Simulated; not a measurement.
# What r²SCAN and CCSD(T) cost for C5H10P2

C5H10P2 (SMILES CC1=CCCP1P) has 17 atoms, and is taken here as neutral and with spin multiplicity 1. A run at the CCSD(T)/def2-SVP level (156 basis functions) needed 32 s, on 4 threads of an Arm Neoverse V1. Every run below took under a minute.

Neighbour distances include: P–P 2.28 Å, C–P 1.86 to 1.89 Å, C–C 1.35 to 1.54 Å, P–H 1.43 Å. Single points, computed with an electronic-structure code. Each one ran with 4 threads of an Arm Neoverse V1.

| Method | Basis | Energy (hartree) | Correlation energy (hartree) | Wall time | Notes |
| --- | --- | --- | --- | --- | --- |
| MP2 | def2-TZVPP (379 functions) | −877.85719 | −1.14370 | 13 s | 15 frozen orbitals |
| CCSD(T) | def2-SVP (156 functions) | −877.31291 | −1.04751 | 32 s | 15 frozen orbitals |

No cost ratio is given, since the runs differ in settings.

Another geometry was used too. Neighbour distances include: P–P 2.18 Å, C–P 1.84 to 1.86 Å, C–C 1.33 to 1.53 Å, P–H 1.39 to 1.40 Å. Single point, run with an electronic-structure code. Settings: def2-SVP (156 functions); no search from other starts. r²SCAN-D4 took 2.2 s on 4 threads of an Arm Neoverse V1. Result: energy −878.71570 hartree.

The CCSD(T)/def2-SVP run was launched with `dft run input.yaml --threads 4 --pin off --max-ram 7830MiB --events-out events.jsonl --progress --plain --runs-dir runs`.

Each time is the wall time of a single run on a host shared with other jobs, which makes it rough. The times of the program are those of a development build of December 2026. Unless noted, its times include a search for a lower state from other starts. The results hold for the settings shown, and need not be converged.
